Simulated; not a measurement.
# The cost of calculations on Cs3Re2B3Te

The system is a crystal of composition Cs3Re2B3Te. A run at the r²SCAN level (9 atoms, 6×6×6 k mesh) finished in 4.1 min, on 1 thread of an Intel Xeon Platinum 8488C (Sapphire Rapids). Every run below took under five minutes.

Starting cell: 9 atoms, space group P6/mmm, edges of 6.623, 6.623 and 6.649 Å, angles of 90°, 90° and 120°, 28.07 Å³ per atom. Relaxation of cell and atoms, computed with an electronic-structure code. Settings: plane waves to 420 eV with PAW; a 3×3×3 k mesh; no spin polarisation. PBE took 27 s on 1 thread of an Intel Xeon Platinum 8488C (Sapphire Rapids). Result: relaxed volume 28.12 Å³/atom, no gap.

Another cell: 9 atoms, space group P6/mmm, edges of 7.012, 7.012 and 7.467 Å, angles of 90°, 90° and 120°, 35.33 Å³ per atom. Single point with forces, stress and populations, run with an electronic-structure code. Settings: plane waves to 500 eV with PAW; a 6×6×6 k mesh; spin-polarised. r²SCAN took 4.1 min on 1 thread of an Intel Xeon Platinum 8488C (Sapphire Rapids). Result: no gap, pressure −0.5 GPa, net moment 4.02 μB.

The r²SCAN run was launched with `dft run input.yaml --threads 1 --pin off --max-ram 2560MiB --backend cpu --events-out ev --progress --plain --runs-dir out`.

Each time is the wall time of a single run on a host shared with other jobs, which makes it rough. The program was a development build of December 2026, and later builds may differ in speed. With spin, its times can include a search for a lower state. Some runs may not have reached the lowest state. Results belong to these settings; their convergence is not shown here.
